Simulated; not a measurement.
# The cost of calculations on In12Se13

The system is a supercell of composition In12Se13. A run at the HSE06 level (25 atoms, 1×1×1 shifted k mesh) took 18 s, on one NVIDIA H100 GPU and 2 threads of an AMD EPYC 7R13 (Zen 3), building on an earlier run. Every run below took under a minute.

Cell: 25 atoms, edges of 7.947, 11.921 and 8.447 Å, angles of 76.4°, 76.4° and 60°, 26.68 Å³ per atom. Single points with forces, run with an electronic-structure code. Settings: a 1×1×1 shifted k mesh; no spin polarisation. Each run used one NVIDIA H100 GPU and 2 threads of an AMD EPYC 7R13 (Zen 3).

| Method | Basis | Gap (eV) | Largest force (eV/Å) | Wall time | Notes |
| --- | --- | --- | --- | --- | --- |
| LDA | PAW (an earlier set), 420 eV | 1.66 | 0.158 | 5.4 s |  |
| r²SCAN | PAW (an earlier set), 500 eV | 1.94 | 0.397 | 4.3 s |  |
| HSE06 | PAW (an earlier set), 420 eV | – | 0.502 | 18 s | started from an earlier run; also populations and analysis of states |

No ratio to LDA is drawn for r²SCAN or HSE06, since the runs differ in settings. At one k point in this cell, the results of HSE06 may be off.

Each time is the wall time of a single run on a shared host, where other jobs can slow it. Other jobs may have used the GPU too. The times of the program are those of a development build of December 2026. Gaps lie between the cell's highest filled and lowest empty level on the k mesh. The 1×1×1 mesh is coarse, and a denser one would cost more. The results hold for the settings shown, and need not be converged.
